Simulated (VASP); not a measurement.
What PBE and r²SCAN cost for Si2Te4

The system is a slab of composition Si2Te4. A run at the r²SCAN level (6 atoms, 5×5×1 shifted k mesh) took 11 min in VASP, with 1 MPI rank on an Intel Xeon.

Cell: 6 atoms, edges of 3.529, 3.529 and 47.788 Å, angles of 90°, 90° and 120°. Single point with forces, stress and fields on a grid, run with VASP 6.6.1. Settings: plane waves to 400 eV with PAW (Si, Te); a 12×12×1 k mesh; no spin polarisation. PBE-D3(BJ) took 4.4 min with 1 MPI rank on an AMD EPYC (Zen 5). Result: no gap, largest force 0.013 eV/Å.

Another structure of this composition: 6 atoms, edges of 4.405, 4.391 and 27.780 Å, angles of 90°, 90° and 119.6°. Single point with forces and stress, computed with VASP 6.6.1. Settings: plane waves to 440 eV with PAW (Si, Te); a 5×5×1 shifted k mesh; no spin polarisation. r²SCAN took 11 min with 1 MPI rank on an Intel Xeon. Result: no gap, largest force 1.790 eV/Å.

The forces show that the atoms are well away from equilibrium. The time of r²SCAN includes a first step with PBE, which took 2.1 min.

Each step of the r²SCAN run was launched with:
    mpirun -np 1 vasp_std > vasp.out

Times are wall-clock times, each measured once on a host shared with other jobs, which makes it rough. The results hold for the settings shown, and need not be converged.
